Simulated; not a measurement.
# The cost of calculations on C2H7AlCl3P

C2H7AlCl3P has 14 atoms, and is taken here with a charge of +1 and with spin multiplicity 2. A run at the CCSD(T)/def2-SVP level (153 basis functions) needed 97 s, on 4 threads of an Intel Xeon at 2.7 GHz, building on an earlier run. Every run below took under five minutes.

Neighbour distances include: Al–Cl 2.13 to 2.15 Å, Al–P 2.42 Å, C–P 1.83 Å, P–H 1.43 Å. Single points, computed with an electronic-structure code. Settings: unrestricted; no search from other starts. Hardware for each run: 4 threads of an Intel Xeon at 2.7 GHz.

| Method | Basis | Energy (hartree) | Correlation energy (hartree) | Wall time | Notes |
| --- | --- | --- | --- | --- | --- |
| PBE-D4 | def2-TZVP (289 functions) | −2043.84258 | – | 26 s | started from an earlier run |
| PBE0-D4 | def2-TZVP (289 functions) | −2044.00819 | – | 2.2 min |  |
| CCSD(T) | def2-SVP (153 functions) | −2041.16526 | −0.98196 | 97 s | 27 frozen orbitals; started from an earlier run |

No ratio to PBE-D4/def2-TZVP is drawn for PBE0-D4/def2-TZVP or CCSD(T)/def2-SVP, since the runs differ in settings.

The CCSD(T)/def2-SVP run was launched with `dft run in.yaml --threads 4 --pin off --events-out ev --progress --plain --max-ram 4787MiB`.

Times are wall-clock times, each measured once on a shared host, where other jobs can slow it. The times of the program are those of a development build of December 2026. Results belong to these settings; their convergence is not shown here.
